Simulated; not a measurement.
# C3H7BN2Si: results and run times by method

C3H7BN2Si (SMILES Bc1cn[nH]c1[SiH3]) has 14 atoms, and is taken here as neutral and with spin multiplicity 1. A run at the r²SCAN-D4/def2-SVP level (137 basis functions) needed 3.6 s, on 2 threads of an AMD EPYC 7R43 (Zen 3).

Neighbour distances include: Si–C 1.87 Å, N–N 1.33 Å, C–N 1.31 to 1.35 Å, C–C 1.41 to 1.42 Å. Single points, computed with an electronic-structure code. Each one ran with 2 threads of an AMD EPYC 7R43 (Zen 3).
- r²SCAN-D4 (def2-SVP, 137 functions; no search from other starts): 3.6 s; energy −541.88973 hartree, HOMO–LUMO gap 4.44 eV
- HF (STO-3G, 46 functions): 0.47 s; energy −533.72355 hartree

No ratio is drawn from the two times, since the runs differ in settings.

The r²SCAN-D4/def2-SVP run was launched with `dft run input.yaml --threads 2 --pin off --max-ram 5220MiB --events-out events.jsonl --progress --plain --runs-dir runs`.

Each time is the wall time of a single run on a shared host, where other jobs can slow it. The program was a development build of December 2026, and later builds may differ in speed. Unless noted, its times include a search for a lower state from other starts. The results hold for the settings shown, and need not be converged.
